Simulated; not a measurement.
CH7FSSi at 12 levels of theory: results, times and hardware

CH7FSSi has 11 atoms, and is taken here as neutral and with spin multiplicity 1. A run at the CCSD(T)/def2-TZVPP level (244 basis functions) took 78 s, on 4 threads of an Arm Neoverse V2. Every run below took under five minutes.

Neighbour distances include: Si–F 1.61 Å, Si–C 1.85 Å, S–H 1.34 Å, Si–H 1.48 to 1.49 Å. No bond of normal length joins CH5FSi and H2S, which come within 2.43 Å. The geometry need not be a minimum. Single points, computed with an electronic-structure code. Hardware for each run: 4 threads of an Arm Neoverse V2.

Method     Basis                       Energy (hartree)  Correlation energy (hartree)  HOMO–LUMO gap (eV)  Wall time  Notes
BLYP-D4    def2-TZVPP (244 functions)  −829.96465        –                             –                   1.6 s
PBE-D4     def2-TZVPP (244 functions)  −829.51516        –                             –                   1.4 s
B97M-V     def2-TZVPP (244 functions)  −829.78756        –                             –                   6.0 s
r²SCAN-D4  def2-TZVPP (244 functions)  −829.87529        –                             –                   2.9 s
HF         STO-3G (35 functions)       −818.29637        –                             –                   0.10 s
B3LYP-D4   def2-TZVPP (244 functions)  −830.05880        –                             –                   1.8 s
PBE0-D4    def2-TZVPP (244 functions)  −829.58945        –                             7.80                2.1 s
ωB97M-V    def2-TZVPP (244 functions)  −829.89029        –                             –                   6.0 s
PBE-QIDH   def2-TZVPP (244 functions)  −829.40129        –                             –                   3.7 s      12 frozen orbitals
MP2        def2-QZVPP (464 functions)  −828.84893        −0.81446                      –                   14 s       12 frozen orbitals
RPA@PBE    def2-TZVPP (244 functions)  −829.23391        −1.27910                      –                   3.6 s      12 frozen orbitals
CCSD(T)    def2-TZVPP (244 functions)  −828.84072        −0.83398                      –                   78 s       12 frozen orbitals

With matching settings and hardware, PBE-QIDH/def2-TZVPP took about 2.6 times as long as PBE-D4/def2-TZVPP, RPA@PBE/def2-TZVPP about 2.5 times and CCSD(T)/def2-TZVPP about 54 times. No ratio to PBE-D4/def2-TZVPP is drawn for MP2/def2-QZVPP, since the runs differ in settings.

The CCSD(T)/def2-TZVPP run was launched with:
    dft run in.yaml --threads 4 --pin off --events-out ev --progress --plain --max-ram 9574MiB

Times are wall-clock times, each measured once on a host shared with other jobs, which makes it rough. The program was a development build of December 2026, and later builds may differ in speed. Unless noted, its times include a search for a lower state from other starts. The results hold for the settings shown, and need not be converged.
